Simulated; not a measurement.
# TiCl4 at 4 levels of theory: results, times and hardware

The system is TiCl4 in a periodic box. A run at the HSE06-D3(BJ) level (5 atoms, 1×1×1 k mesh) took 8.3 s, on one NVIDIA H100 GPU and 2 threads of an AMD EPYC 7R13 (Zen 3). Every run below took under ten seconds.

Cell: 5 atoms, edges of 13.871, 14.371 and 14.871 Å, angles of 90°. Single points, computed with an electronic-structure code. Settings: a 1×1×1 k mesh; no spin polarisation. Each run used one NVIDIA H100 GPU and 2 threads of an AMD EPYC 7R13 (Zen 3).

| Method | Basis | Gap (eV) | Largest force (eV/Å) | Wall time | Notes |
| --- | --- | --- | --- | --- | --- |
| PBE | PAW, 420 eV | 3.65 | 0.026 | 2.6 s | also forces |
| RPBE | PAW, 420 eV | 3.67 | 0.286 | 3.2 s | also forces |
| r²SCAN | PAW, 500 eV | 4.01 | 0.156 | 8.0 s | also forces |
| HSE06-D3(BJ) | PAW, 420 eV | 5.05 | – | 8.3 s |  |

No ratio to PBE is drawn for r²SCAN or HSE06-D3(BJ), since the runs differ in settings. The gap is 1.40 eV wider with HSE06-D3(BJ) than with PBE.

Times are wall-clock times, each measured once on a shared host, where other jobs can slow it. Other jobs may have used the GPU too. The program was a development build of December 2026, and later builds may differ in speed. Gaps lie between the cell's highest filled and lowest empty level on the k mesh. The results hold for the settings shown, and need not be converged.
